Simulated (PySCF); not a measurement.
# What OPBE and WP04 cost for C5H3FN2O

C5H3FN2O (SMILES O=Cc1cncnc1F) has 12 atoms, and is taken here as neutral and with spin multiplicity 1. An NMR calculation at the WP04/pcSseg-1 level (168 basis functions) took 19 s in PySCF, on 1 thread of an Intel Xeon Platinum 8488C (Sapphire Rapids). Every run below took under a minute.

Neighbour distances include: C–F 1.33 Å, C–O 1.20 Å, C–N 1.31 to 1.32 Å, C–C 1.40 to 1.48 Å. NMR calculations, computed with PySCF 2.14.0 (with in-house routines). Settings: pcSseg-1 (168 functions); density fitting. Each one ran with 1 thread of an Intel Xeon Platinum 8488C (Sapphire Rapids).

| Method | Mean C shielding (ppm) | Mean H shielding (ppm) | HOMO–LUMO gap (eV) | Wall time | Notes |
| --- | --- | --- | --- | --- | --- |
| OPBE | 29.9 | 21.70 | 2.89 | 15 s | continuum solvent, acetone |
| WP04 | 7.7 | 22.31 | 4.45 | 19 s | continuum solvent, dichloromethane |

No ratio is drawn from the two times, since the runs differ in settings.

Each time is the wall time of a single run on a shared host, where other jobs can slow it. Results belong to these settings; their convergence is not shown here.
